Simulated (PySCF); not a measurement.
# What M06-2X and ωB97X cost for C7H6FO

C7H6FO (SMILES OCC1=CC(F)=C=C[CH-]1) has 15 atoms, and is taken here with a charge of −1 and with spin multiplicity 1. A run at the ωB97X-D3(BJ)/ma-def2-SVP level (192 basis functions) finished in 20 s in PySCF, on 1 thread of an Intel Xeon Platinum 8259CL (Cascade Lake).

Neighbour distances include: C–F 1.39 Å, C–O 1.43 Å, C–C 1.38 to 1.50 Å, O–H 0.96 Å. Single points, run with PySCF 2.14.0 (with in-house routines). Settings: density fitting. Hardware for each run: 1 thread of an Intel Xeon Platinum 8259CL (Cascade Lake).

| Method | Basis | Energy (hartree) | HOMO–LUMO gap (eV) | Wall time | Notes |
| --- | --- | --- | --- | --- | --- |
| M06-2X | 6-31G* (138 functions) | −445.17087 | 6.66 | 31 s |  |
| ωB97X-D3(BJ) | ma-def2-SVP (192 functions) | −445.32083 | 9.34 | 20 s | continuum solvent, acetone |

No ratio is drawn from the two times, since the runs differ in settings.

Times are wall-clock times, each measured once on a shared host, where other jobs can slow it. The results hold for the settings shown, and need not be converged.
